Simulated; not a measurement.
# CH6BNSZn: results and run times by method

CH6BNSZn (SMILES B[S][Zn][CH2]N) has 11 atoms, and is taken here as neutral and with spin multiplicity 3, which need not be its ground state. A run at the B3LYP5/6-31G level (79 basis functions) finished in 19 s, on 2 threads of an AMD EPYC 7R13 (Zen 3).

Neighbour distances include: Zn–S 2.20 Å, Zn–C 1.98 Å, B–S 1.77 Å, C–N 1.46 Å. Single points, computed with an electronic-structure code.
- PBE-D4 (x2c-TZVPPall, 283 functions; unrestricted): 54 s on one NVIDIA H100 GPU and 2 threads of an AMD EPYC 7R13 (Zen 3); energy −2315.93454 hartree
- RPBE-D4 (cc-pVTZ, 276 functions; unrestricted; also forces): 16 s on one NVIDIA H100 GPU and 2 threads of an AMD EPYC 7R13 (Zen 3); energy −2298.82877 hartree, dipole 5.86 D
- B3LYP5 (6-31G, 79 functions; restricted open-shell): 19 s on 2 threads of an AMD EPYC 7R13 (Zen 3); energy −2298.17608 hartree

No ratio to PBE-D4/x2c-TZVPPall is drawn for B3LYP5/6-31G, since the runs differ in hardware and settings.

The B3LYP5/6-31G run was launched with `dft run in.yaml --threads 2 --pin off --events-out ev --progress --plain --max-ram 22528MiB --backend cpu`.

Times are wall-clock times, each measured once on a shared host, where other jobs can slow it. Other jobs may have used the GPU too. The program was a development build of December 2026, and later builds may differ in speed. Unless noted, its times include a search for a lower state from other starts. The results hold for the settings shown, and need not be converged.
